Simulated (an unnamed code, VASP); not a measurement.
# Timings for PtCdC6N6: PBE and r²SCAN

The system is a crystal of composition PtCdC6N6. A run at the r²SCAN level (14 atoms, 5×5×5 k mesh) needed 40 s in the unnamed code, on 1 thread of an Arm Neoverse V1.

Cell: 14 atoms, space group Fm-3m, edges of 7.734 Å, angles of 60°, 23.37 Å³ per atom. Single points with forces, stress, populations and field gradients, computed with the unnamed code. Settings: a 5×5×5 k mesh. Hardware for each run: 1 thread of an Arm Neoverse V1.

| Method | Basis | Gap (eV) | Pressure (GPa) | Largest force (eV/Å) | Wall time | Notes |
| --- | --- | --- | --- | --- | --- | --- |
| PBE+SOC | fully relativistic PAW, 420 eV | 5.35 | 1.6 | 0.015 | 3.3 min | noncollinear spin; also fields on a grid |
| r²SCAN | PAW, 500 eV | 5.77 | −0.2 | 0.856 | 40 s | no spin polarisation |

No cost ratio is given, since the runs differ in settings.

Starting cell: 14 atoms, space group Fm-3m, edges of 7.740 Å, angles of 60°, 23.42 Å³ per atom. Relaxation of cell and atoms, computed with VASP 6.6.1. Settings: plane waves to 660 eV with PAW (C, Cd, N, Pt); a 4×4×4 k mesh; no spin polarisation; r²SCAN with 1 MPI rank on an Intel Xeon (Emerald Rapids). Result: relaxed volume 23.69 Å³/atom, gap 5.68 eV.

The r²SCAN (unnamed code) run was launched with `dft run input.yaml --threads 1 --pin off --max-ram 3072MiB --backend cpu --events-out ev --progress --plain --runs-dir out`.

Times are wall-clock times, each measured once on a shared host, where other jobs can slow it. The times of the unnamed code are those of a development build of December 2026. With spin, its times can include a search for a lower state. Gaps are read on the k mesh, which can miss the band edges. The results hold for the settings shown, and need not be converged.
